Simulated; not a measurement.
# How long does B3LYP take for GeN2O2?

GeN2O2 (SMILES O=[N][Ge][N]=O) has 5 atoms, and is taken here as neutral and with spin multiplicity 1. A geometry optimisation at the B3LYP-D4/def2-TZVPP level (172 basis functions) needed 13 s, on 4 threads of an Intel Xeon Platinum 8259CL (Cascade Lake). Every run below took under five minutes.

Neighbour distances at the start: Ge–N 1.93 Å, N–O 1.19 Å. Geometry optimisations, run with an electronic-structure code.
- LDA (def2-SVP, 88 functions): 6.3 s on 2 threads of a virtual AMD Turin (Zen 5); energy −2331.32191 hartree, dipole 1.09 D
- r²SCAN-D4 (def2-TZVPP, 172 functions): 16 s on 4 threads of an Intel Xeon Platinum 8259CL (Cascade Lake); energy −2336.80578 hartree, dipole 1.30 D
- HF (def2-SVP, 88 functions): 74 s on 2 threads of a virtual AMD Turin (Zen 5); energy −2333.28251 hartree, dipole 2.95 D
- B3LYP-D4 (def2-TZVPP, 172 functions): 13 s on 4 threads of an Intel Xeon Platinum 8259CL (Cascade Lake); energy −2336.97211 hartree, dipole 1.62 D
- PBE0-D4 (def2-TZVPP, 172 functions): 13 s on 4 threads of an Intel Xeon Platinum 8375C (Ice Lake); energy −2336.37762 hartree, dipole 1.42 D

No ratio to LDA/def2-SVP is drawn for r²SCAN-D4/def2-TZVPP, B3LYP-D4/def2-TZVPP or PBE0-D4/def2-TZVPP, since the runs differ in hardware and settings.

The B3LYP-D4/def2-TZVPP run was launched with `dft run input.yaml --threads 4 --pin off --max-ram 10240MiB --backend cpu --events-out ev --progress --plain --runs-dir out`.

Each time is the wall time of a single run on a shared host, where other jobs can slow it. The times of the program are those of a development build of December 2026. Unless noted, its times include a search for a lower state from other starts. Results belong to these settings; their convergence is not shown here.
